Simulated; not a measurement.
C5H9N: results and run times by method

C5H9N (SMILES C=CC1CC1N) has 15 atoms, and is taken here as neutral and with spin multiplicity 1. A run at the CCSD(T)/def2-SVP level (129 basis functions) finished in 20 s, on 2 threads of an Intel Xeon Platinum 8375C (Ice Lake). Every run below took under a minute.

Neighbour distances: C–N 1.44 Å, C–C 1.34 to 1.52 Å, N–H 1.02 Å, C–H 1.09 to 1.10 Å. Single points, run with an electronic-structure code. Each run used 2 threads of an Intel Xeon Platinum 8375C (Ice Lake).

Method   Basis                       Energy (hartree)  Correlation energy (hartree)  Wall time  Notes
MP2      def2-TZVPP (312 functions)  −250.10365        −1.04113                      11 s       6 frozen orbitals
CCSD(T)  def2-SVP (129 functions)    −249.73186        −0.94426                      20 s       6 frozen orbitals

No ratio is drawn from the two times, since the runs differ in settings.

Another geometry was used too. Neighbour distances: C–N 1.43 Å, C–C 1.32 to 1.51 Å, N–H 1.01 Å, C–H 1.08 to 1.09 Å. Single point, computed with an electronic-structure code. Settings: def2-SVP (129 functions); no search from other starts. r²SCAN-D4 took 3.9 s on 2 threads of an Intel Xeon at 2.5 GHz (Skylake/Cascade Lake). Result: energy −250.30391 hartree, HOMO–LUMO gap 5.28 eV.

The CCSD(T)/def2-SVP run was launched with:
    dft run input.yaml --threads 2 --pin off --max-ram 5220MiB --events-out events.jsonl --progress --plain --runs-dir runs

Times are wall-clock times, each measured once on a shared host, where other jobs can slow it. The times of the program are those of a development build of December 2026. Unless noted, its times include a search for a lower state from other starts. Results belong to these settings; their convergence is not shown here.
